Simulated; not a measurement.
# Timings for CH6B2Si: LDA, CCSD(T) and more

CH6B2Si has 10 atoms, and is taken here as neutral and with spin multiplicity 1. A run at the CCSD(T)/def2-TZVPP level (219 basis functions) needed 26 s, on 2 threads of an Intel Xeon 6975P-C (Granite Rapids).

Neighbour distances include: B–Si 1.99 to 2.04 Å, B–C 1.51 to 1.56 Å, B–B 2.10 Å, Si–H 1.48 to 1.49 Å. Single points, computed with an electronic-structure code. Each run used 2 threads of an Intel Xeon 6975P-C (Granite Rapids).

| Method | Basis | Energy (hartree) | Correlation energy (hartree) | HOMO–LUMO gap (eV) | Dipole (D) | Wall time | Notes |
| --- | --- | --- | --- | --- | --- | --- | --- |
| LDA | def2-TZVPP (219 functions) | −378.73697 | – | 2.92 | – | 0.90 s |  |
| BLYP-D4 | def2-TZVPP (219 functions) | −380.81961 | – | 3.09 | – | 1.6 s |  |
| B97M-V | def2-TZVPP (219 functions) | −380.82367 | – | 3.51 | – | 4.8 s |  |
| r²SCAN-D4 | def2-TZVPP (219 functions) | −380.78105 | – | 3.50 | 1.16 | 2.8 s | also forces |
| HSE06-D4 | def2-TZVPP (219 functions) | −380.61485 | – | 4.26 | – | 2.0 s |  |
| PBE0-D4 | def2-TZVPP (219 functions) | −380.62868 | – | 5.04 | – | 1.9 s |  |
| ωB97X-V | def2-TZVPP (219 functions) | −380.80023 | – | 9.50 | – | 4.8 s |  |
| PBE-QIDH | def2-TZVPP (219 functions) | −380.51882 | – | – | – | 3.7 s | 8 frozen orbitals |
| MP2 | def2-QZVPP (421 functions) | −380.15671 | −0.52838 | – | – | 15 s | 8 frozen orbitals |
| RPA@PBE | def2-TZVPP (219 functions) | −380.47725 | −0.90586 | – | – | 3.1 s | 8 frozen orbitals |
| CCSD(T) | def2-TZVPP (219 functions) | −380.18490 | −0.56943 | – | – | 26 s | 8 frozen orbitals |

At the same numerical settings on the same kind of machine, PBE-QIDH/def2-TZVPP took about 2.3 times as long as BLYP-D4/def2-TZVPP, RPA@PBE/def2-TZVPP about 2.0 times and CCSD(T)/def2-TZVPP about 16 times. No ratio to BLYP-D4/def2-TZVPP is drawn for r²SCAN-D4/def2-TZVPP or MP2/def2-QZVPP, since the runs differ in settings.

The CCSD(T)/def2-TZVPP run was launched with `dft run in.yaml --threads 2 --pin off --events-out ev --progress --plain --max-ram 4352MiB`.

Each time is the wall time of a single run on a shared host, where other jobs can slow it. The program was a development build of December 2026, and later builds may differ in speed. Unless noted, its times include a search for a lower state from other starts. The results hold for the settings shown, and need not be converged.
